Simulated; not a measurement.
# Timings for N2SO4: SVWN5, MP2 and more

N2SO4 (SMILES N#[N+][O-].O=S(=O)=O) has 7 atoms, and is taken here as neutral and with spin multiplicity 1. A run at the MP2/aug-pcseg-1 level (165 basis functions) finished in 9.0 s, on 1 thread of an Intel Xeon at 2.7 GHz. Every run below took under a minute.

Neighbour distances: S–O 1.42 Å, N–O 1.17 Å, N–N 1.12 Å. No bond of normal length joins SO3 and N2O, which come within 2.76 Å. Single points, run with an electronic-structure code. Settings: aug-pcseg-1 (165 functions). Each run used 1 thread of an Intel Xeon at 2.7 GHz.
- SVWN5: 2.7 s; energy −804.07792 hartree
- B3LYP: 8.4 s; energy −808.37151 hartree
- PBE0-D3(BJ)-ATM: 5.7 s; energy −807.79320 hartree
- ωB97M-V: 22 s; energy −808.22773 hartree
- MP2 (11 frozen orbitals): 9.0 s; energy −806.82926 hartree, correlation energy −1.27154 hartree

At the same numerical settings on the same kind of machine, ωB97M-V took about 8.1 times as long as SVWN5. No ratio to SVWN5 is drawn for MP2, since the runs differ in settings.

The MP2 run was launched with `dft run job.yaml --threads 1 --pin off --max-ram 2610MiB --events-out events.jsonl --progress --plain --runs-dir runs`.

Each time is the wall time of a single run on a host shared with other jobs, which makes it rough. The program was a development build of December 2026, and later builds may differ in speed. Unless noted, its times include a search for a lower state from other starts. Results belong to these settings; their convergence is not shown here.
